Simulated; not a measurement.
# Timings for In2O3: PBEsol, HSE06 and more

The system is a periodic cell of composition In2O3. A run at the HSE06 level (80 atoms, 1×1×1 k mesh) needed 8.2 min, on 7 threads of an Arm Neoverse V2. Every run below took under ten minutes.

Cell: 80 atoms, space group P1, edges of 9.664 Å, angles of 90°, 11.28 Å³ per atom. Single points with forces, populations and analysis of states, run with an electronic-structure code. Settings: a 1×1×1 k mesh; no spin polarisation. Hardware for each run: 7 threads of an Arm Neoverse V2.
- PBEsol (plane waves to 420 eV with PAW; also stress): 32 s; gap 1.12 eV, largest force 9.993 eV/Å
- r²SCAN (plane waves to 500 eV with PAW): 39 s; gap 1.69 eV, largest force 10.438 eV/Å
- HSE06 (plane waves to 420 eV with PAW): 8.2 min; gap 2.73 eV, largest force 10.360 eV/Å

No ratio to PBEsol is drawn for r²SCAN or HSE06, since the runs differ in settings. From PBEsol to HSE06 the gap goes from 1.12 to 2.73 eV. The forces show that the atoms are well away from equilibrium.

The HSE06 run was launched with `dft run in.yaml --threads 7 --pin off --max-ram 13300MiB --runs-dir r --events-out ev --progress --plain`.

Times are wall-clock times, each measured once on a host shared with other jobs, which makes it rough. The times of the program are those of a development build of December 2026. Gaps are read on the k mesh, which can miss the band edges. Results belong to these settings; their convergence is not shown here.
